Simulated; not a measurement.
# Sn4H: results and run times by method

The system is a crystal of composition Sn4H. A run at the r²SCAN level (10 atoms, 12×12×4 k mesh) took 86 s, on 1 thread of an Intel Xeon 6975P-C (Granite Rapids). Every run below took under five minutes.

Cell: 10 atoms, space group P-3m1, edges of 4.716, 4.716 and 16.488 Å, angles of 90°, 90° and 120°, 31.76 Å³ per atom. Single points with forces and stress, computed with an electronic-structure code. Settings: no spin polarisation. Each run used 1 thread of an Intel Xeon 6975P-C (Granite Rapids).

| Method | Basis | k mesh | Gap (eV) | Pressure (GPa) | Largest force (eV/Å) | Wall time |
| --- | --- | --- | --- | --- | --- | --- |
| PBE | PAW, 420 eV | 6×6×2 | none | 0.1 | 0.013 | 9.8 s |
| r²SCAN | PAW, 500 eV | 12×12×4 | none | −1.5 | 0.190 | 86 s |

No cost ratio is given, since the runs differ in settings.

The r²SCAN run was launched with `dft run input.yaml --threads 1 --pin off --max-ram 2560MiB --backend cpu --events-out ev --progress --plain --runs-dir out`.

Each time is the wall time of a single run on a shared host, where other jobs can slow it. The program was a development build of December 2026, and later builds may differ in speed. The results hold for the settings shown, and need not be converged.
